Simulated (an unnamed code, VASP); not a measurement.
Mg3Sb2 at 2 levels of theory: results, times and hardware

The system is a crystal of composition Mg3Sb2. A run at the PBE0 level (10 atoms, 4×4×4 k mesh) needed 22 min in VASP, with 4 MPI ranks on an AMD EPYC 7R13 (Zen 3).

Cell: 10 atoms, space group Pn-3m, edges of 6.513 Å, angles of 90°, 27.63 Å³ per atom. Single point, computed with VASP 6.6.1. Settings: plane waves to 520 eV with PAW (Mg, Sb); a 4×4×4 k mesh; no spin polarisation. PBE0 (PRECFOCK = Fast) took 22 min with 4 MPI ranks on an AMD EPYC 7R13 (Zen 3). Result: gap 1.66 eV, pressure 1.7 GPa.

The time of PBE0 includes a first step with PBE, which took 41 s. A busy host probably lengthened the run of PBE0.

Starting cell: 10 atoms, space group Pn-3m, edges of 6.561 Å, angles of 90°, 28.24 Å³ per atom. Relaxation of cell and atoms, computed with the unnamed code. Settings: plane waves to 420 eV with PAW; a 6×6×6 k mesh; no spin polarisation; PBE. Result: relaxed volume 29.68 Å³/atom, gap 0.35 eV.

Each step of the PBE0 run was launched with:
    mpirun -np 4 vasp_std > vasp.out

Each time is the wall time of a single run on a shared host, where other jobs can slow it. Gaps are read on the k mesh, which can miss the band edges. The results hold for the settings shown, and need not be converged.
